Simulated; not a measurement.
# Timings for TaSi23O48: PBE, HSE06 and more

The system is a supercell of composition TaSi23O48. A run at the HSE06 level (72 atoms, 1×1×1 shifted k mesh) finished in 21 s, on one NVIDIA GB200 GPU and 8 threads of an Arm Neoverse V2. Every run below took under a minute.

Cell: 72 atoms, edges of 9.902, 9.902 and 10.886 Å, angles of 90°, 90° and 120°, 12.84 Å³ per atom. Single points with forces, populations and analysis of states, computed with an electronic-structure code. Settings: a 1×1×1 shifted k mesh; spin-polarised; symmetry off.

| Method | Basis | Gap (eV) | Largest force (eV/Å) | Net moment (μB) | Wall time | Hardware |
| --- | --- | --- | --- | --- | --- | --- |
| PBE | PAW, 420 eV | 1.33 | 0.272 | 1.00 | 7.1 s | 1 × NVIDIA H100 + 5 threads, AMD EPYC 7R13 (Zen 3) |
| r²SCAN | PAW, 500 eV | 1.91 | 0.495 | 1.00 | 12 s | 1 × NVIDIA H100 + 5 threads, AMD EPYC 7R13 (Zen 3) |
| HSE06 | PAW, 420 eV | 2.88 | 0.527 | 1.00 | 21 s | 1 × NVIDIA GB200 + 8 threads, Arm Neoverse V2 |
| PBE0 | PAW, 420 eV | 3.66 | 0.550 | 1.00 | 43 s | 1 × NVIDIA H100 + 5 threads, AMD EPYC 7R13 (Zen 3) |

No ratio to PBE is drawn for r²SCAN, HSE06 or PBE0, because of different hardware or settings or searches for a lower state. The gap is 1.55 eV wider with HSE06 than with PBE.

The HSE06 run was launched with `dft run in.yaml --threads 8 --pin off --max-ram 118750MiB --runs-dir r --events-out ev --progress --plain --backend cuda --devices 0, --max-vram 170GiB`.

Each time is the wall time of a single run on a shared host, where other jobs can slow it. Other jobs may have used the GPU too. The times of the program are those of a development build of December 2026. With spin, its times can include a search for a lower state. Gaps lie between the cell's highest filled and lowest empty level on the k mesh. The 1×1×1 mesh is coarse, and a denser one would cost more. Results belong to these settings; their convergence is not shown here.
